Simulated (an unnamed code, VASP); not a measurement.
The cost of calculations on BaF2

The system is a crystal of composition BaF2. A run at the G₀W₀+BSE@PBE level (3 atoms, 3×3×3 k mesh) took 85 s in VASP, with 1 MPI rank on an AMD EPYC 9R45 (Zen 5).

Cell: 3 atoms, space group Fm-3m, edges of 4.380 Å, angles of 60°, 19.81 Å³ per atom. Single points, computed with the unnamed code. Settings: no spin polarisation.

Method       Basis                                k mesh  Gap (eV)  Pressure (GPa)  Correlation energy (eV/atom)  Hardware                                            Notes
PBE          PAW, 420 eV                          6×6×6   6.86      1.4             –                             4 threads, Arm Neoverse N1                          also forces, stress and fields on a grid
r²SCAN       PAW, 500 eV                          6×6×6   7.44      0.0             –                             2 threads, AMD EPYC 9R45 (Zen 5)                    also forces and stress
HF           PAW, 420 eV                          6×6×6   17.68     3.9             –                             2 threads, AMD EPYC 9R45 (Zen 5)                    also forces, stress and bands on a path
HSE06        PAW, 420 eV                          6×6×6   8.79      0.4             –                             2 threads, AMD EPYC 9R45 (Zen 5)                    also forces, stress and bands on a path
PBE0         PAW, 420 eV                          6×6×6   9.56      0.3             –                             1 × NVIDIA H100 + 2 threads, AMD EPYC 7R13 (Zen 3)  also forces, stress and bands on a path
RPA@PBE      norm-conserving potentials, 1320 eV  4×4×4   –         –               −12.728                       1 × NVIDIA H100 + 2 threads, AMD EPYC 7R13 (Zen 3)  response to 276 eV, extrapolated
G₀W₀@HSE06   PAW, 420 eV                          6×6×6   10.55     –               –                             1 × NVIDIA H100 + 4 threads, AMD EPYC 7R13 (Zen 3)  440 empty bands; screening to 220 eV; contour deformation
G₀W₀@PBE     PAW, 420 eV                          6×6×6   9.77      –               –                             1 × NVIDIA H100 + 4 threads, AMD EPYC 7R13 (Zen 3)  808 empty bands; screening to 300 eV; contour deformation
G₀W₀@r²SCAN  PAW, 500 eV                          6×6×6   9.95      –               –                             1 × NVIDIA H100 + 4 threads, AMD EPYC 7R13 (Zen 3)  440 empty bands; screening to 220 eV; contour deformation

At the same numerical settings on the same kind of machine, HSE06 took about as long as HF. No ratio to HF is drawn for the other higher levels, since the runs differ in hardware or settings. The gap is 1.93 eV wider with HSE06 than with PBE. The 10.55 eV of G₀W₀@HSE06 is a quasiparticle gap; its starting point has 8.79 eV.

Another cell: 3 atoms, space group Fm-3m, edges of 4.384 Å, angles of 60°, 19.86 Å³ per atom. Single points, computed with VASP 6.6.1. Settings: no spin polarisation.

Method        Basis                         k mesh  Gap (eV)  Lowest direct exciton (eV)  Pressure (GPa)  Wall time  Hardware                                                 Notes
PBE           PAW (Ba_sv, F), 600 eV        4×4×4   6.76      –                           2.3             14 s       1 MPI rank, AMD EPYC 7R13 (Zen 3)
r²SCAN        PAW (Ba_sv, F), 660 eV        6×6×6   7.35      –                           0.7             2.8 min    1 MPI rank, Intel Xeon Platinum 8259CL (Cascade Lake)
HF            PAW (Ba_sv, F), 520 eV        4×4×4   17.60     –                           4.3             34 min     1 MPI rank, AMD EPYC 7R13 (Zen 3)
HSE06         PAW (Ba_sv, F), 520 eV        4×4×4   8.69      –                           1.2             26 min     1 MPI rank, AMD EPYC 7R13 (Zen 3)
HSE06         PAW (Ba_sv, F), 520 eV        5×5×5   8.69      –                           1.2             3.6 min    1 × NVIDIA H100 + 1 MPI rank, AMD EPYC 7R13 (Zen 3)
G₀W₀@PBE      PAW (Ba_sv_GW, F_GW), 500 eV  4×4×4   9.48      –                           –               5.3 min    1 MPI rank, Intel Xeon 6975P-C (Granite Rapids)          275 bands; screening to 120 eV; PRECFOCK = Fast
evGW₀@PBE     PAW (Ba_sv_GW, F_GW), 500 eV  4×4×4   10.05     –                           –               25 min     1 MPI rank, Intel Xeon Platinum 8488C (Sapphire Rapids)  212 bands; screening to 100 eV; 4 iterations; PRECFOCK = Fast
G₀W₀+BSE@PBE  PAW (Ba_sv_GW, F_GW), 500 eV  3×3×3   9.55      7.94                        –               85 s       1 MPI rank, AMD EPYC 9R45 (Zen 5)                        157 bands; screening to 150 eV; BSE over 4 filled and 4 empty bands; PRECFOCK = Fast in GW

No ratio to PBE is drawn for the higher levels, since the runs differ in hardware or settings. The 9.48 eV of G₀W₀@PBE is a quasiparticle gap; its starting point has 6.83 eV. The exciton of G₀W₀+BSE@PBE is to be compared with that run's direct quasiparticle gap of 9.58 eV. The times of r²SCAN, HF, HSE06 (CPU) and HSE06 (GPU) include a first step with PBE, which took 27 s, 16 s, 14 s and 9.7 s. Of the 85 s for G₀W₀+BSE@PBE, the GW step itself took 53 s and the BSE step took 3.6 s.

Starting cell: 3 atoms, space group Fm-3m, edges of 4.417 Å, angles of 60°, 20.31 Å³ per atom. Relaxations of cell and atoms, computed with VASP 6.6.1. Settings: no spin polarisation.

Method  Basis                   k mesh  Relaxed volume (Å³/atom)  Gap (eV)  Wall time  Hardware
PBE     PAW (Ba_sv, F), 600 eV  6×6×6   20.64                     6.60      66 s       1 MPI rank, Intel Xeon Platinum 8375C (Ice Lake)
r²SCAN  PAW (Ba_sv, F), 660 eV  6×6×6   20.09                     7.30      4.3 min    1 MPI rank, Intel Xeon Platinum 8488C (Sapphire Rapids)
HSE06   PAW (Ba_sv, F), 600 eV  4×4×4   20.23                     8.61      13 min     1 × NVIDIA H100 + 1 MPI rank, AMD EPYC 7R13 (Zen 3)

No ratio to PBE is drawn for r²SCAN or HSE06, since the runs differ in hardware and settings. The times of r²SCAN and HSE06 include a first relaxation with PBE, which took 50 s and 8.4 s.

Each step of the G₀W₀+BSE@PBE run was launched with:
    mpirun -np 1 vasp_std > vasp.out

Each time is the wall time of a single run on a shared host, where other jobs can slow it. Other jobs may have used the GPU too. Gaps are read on the k mesh, which can miss the band edges. The results hold for the settings shown, and need not be converged.
